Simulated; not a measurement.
# The cost of calculations on FeNi3

The system is a crystal of composition FeNi3. A run at the r²SCAN level (4 atoms, 18×18×18 k mesh) needed 1.7 min, on 4 threads of an Intel Xeon 6975P-C (Granite Rapids). Every run below took under five minutes.

Cell: 4 atoms, space group I4/mmm, edges of 4.340 Å, angles of 131.8°, 131.8° and 70.5°, 11.11 Å³ per atom. Single points with forces, stress, bands on a path, DOS, Bader charges and populations, run with an electronic-structure code. Settings: an 18×18×18 k mesh; spin-polarised. Hardware for each run: 4 threads of an Intel Xeon 6975P-C (Granite Rapids).

| Method | Basis | Gap (eV) | Pressure (GPa) | Net moment (μB) | Wall time | Notes |
| --- | --- | --- | --- | --- | --- | --- |
| PBE | PAW, 420 eV | none | 0.0 | 4.61 | 35 s | started from an earlier run; also fields on a grid |
| r²SCAN | PAW, 500 eV | none | −4.9 | 5.14 | 1.7 min |  |

No ratio is drawn from the two times, since the runs differ in settings.

The r²SCAN run was launched with `dft run input.yaml --threads 4 --pin off --max-ram 8192MiB --backend cpu --events-out ev --progress --plain --runs-dir out`.

Each time is the wall time of a single run on a shared host, where other jobs can slow it. The program was a development build of December 2026, and later builds may differ in speed. With spin, its times can include a search for a lower state. Some runs may not have reached the lowest state. Results belong to these settings; their convergence is not shown here.
